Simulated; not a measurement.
# How long does r²SCANh take for YSi11N15?

The system is a supercell of composition YSi11N15. A run at the r²SCANh level (27 atoms, 1×1×1 shifted k mesh) finished in 5.8 s, on 8 threads of an AMD EPYC 9R45 (Zen 5).

Cell: 27 atoms, edges of 7.663, 7.663 and 5.852 Å, angles of 90°, 90° and 120°, 11.02 Å³ per atom. Single points with forces, computed with an electronic-structure code. Settings: a 1×1×1 shifted k mesh; no spin polarisation. Each run used 8 threads of an AMD EPYC 9R45 (Zen 5).

| Method | Basis | Gap (eV) | Largest force (eV/Å) | Wall time |
| --- | --- | --- | --- | --- |
| PBE | PAW (an earlier set), 420 eV | 2.56 | 14.438 | 0.81 s |
| r²SCANh | PAW (an earlier set), 500 eV | 3.55 | 15.271 | 5.8 s |

No ratio is drawn from the two times, since the runs differ in settings. The forces show that the atoms are well away from equilibrium.

The r²SCANh run was launched with `dft run input.yaml --threads 8 --pin off --max-ram 18841MiB --backend cpu --events-out ev --progress --plain --runs-dir out`.

Times are wall-clock times, each measured once on a host shared with other jobs, which makes it rough. The times of the program are those of a development build of December 2026. Gaps lie between the cell's highest filled and lowest empty level on the k mesh. The 1×1×1 mesh is coarse, and a denser one would cost more. The results hold for the settings shown, and need not be converged.
